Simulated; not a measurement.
How long does r²SCAN take for K3Sb?

The system is a periodic cell of composition K3Sb. A relaxation of cell and atoms at the r²SCAN+rVV10 level (4 atoms, 4×4×4 k mesh) took 2.0 min, on 2 threads of an Intel Xeon at 2.5 GHz (Skylake/Cascade Lake). Every run below took under five minutes.

Starting cell: 4 atoms, edges of 5.361, 5.378 and 5.382 Å, angles of 90°, 38.79 Å³ per atom. Relaxation of cell and atoms, computed with an electronic-structure code. Settings: plane waves to 500 eV with PAW; a 4×4×4 k mesh; no spin polarisation. r²SCAN+rVV10 took 2.0 min on 2 threads of an Intel Xeon at 2.5 GHz (Skylake/Cascade Lake). Result: relaxed volume 38.74 Å³/atom, gap 0.01 eV.

Starting cell: 4 atoms, space group Pmm2, edges of 3.877, 5.609 and 6.019 Å, angles of 90°, 32.73 Å³ per atom. Relaxation of cell and atoms, computed with an electronic-structure code. Settings: plane waves to 420 eV with PAW; a 6×4×4 k mesh; no spin polarisation. PBEsol took 1.8 min on 1 thread of an Intel Xeon Platinum 8488C (Sapphire Rapids). Result: relaxed volume 38.82 Å³/atom, no gap.

The r²SCAN+rVV10 run was launched with:
    dft run input.yaml --threads 2 --pin off --max-ram 2211MiB --backend cpu --events-out ev --progress --plain --runs-dir out

Times are wall-clock times, each measured once on a shared host, where other jobs can slow it. The program was a development build of December 2026, and later builds may differ in speed. Gaps are read on the k mesh, which can miss the band edges. Results belong to these settings; their convergence is not shown here.
